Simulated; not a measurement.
CH3AsCuN at 3 levels of theory: results, times and hardware

CH3AsCuN has 7 atoms, and is taken here with a charge of −1 and with spin multiplicity 2. A run at the PBE0-D4/def2-TZVPD level (203 basis functions) took 21 s, on 4 threads of an Arm Neoverse V2, building on an earlier run. Every run below took under a minute.

Neighbour distances: Cu–As 2.33 Å, Cu–C 1.87 Å, C–N 1.17 Å, As–H 1.51 Å. Single points, computed with an electronic-structure code. Settings: def2-TZVPD (203 functions); unrestricted; no search from other starts; started from an earlier run. Each one ran with 4 threads of an Arm Neoverse V2.

Method     Energy (hartree)  Wall time
PBE-D4     −3970.42449       12 s
r²SCAN-D4  −3971.03563       32 s
PBE0-D4    −3970.47594       21 s

No ratio to PBE-D4 is drawn for r²SCAN-D4 or PBE0-D4, because of a start from an earlier run. The highest filled level lies above zero in at least one run, where the extra charge is then held only by the finite basis.

The PBE0-D4 run was launched with:
    dft run in.yaml --threads 4 --pin off --events-out ev --progress --plain --max-ram 3916MiB

Each time is the wall time of a single run on a host shared with other jobs, which makes it rough. The program was a development build of December 2026, and later builds may differ in speed. The results hold for the settings shown, and need not be converged.
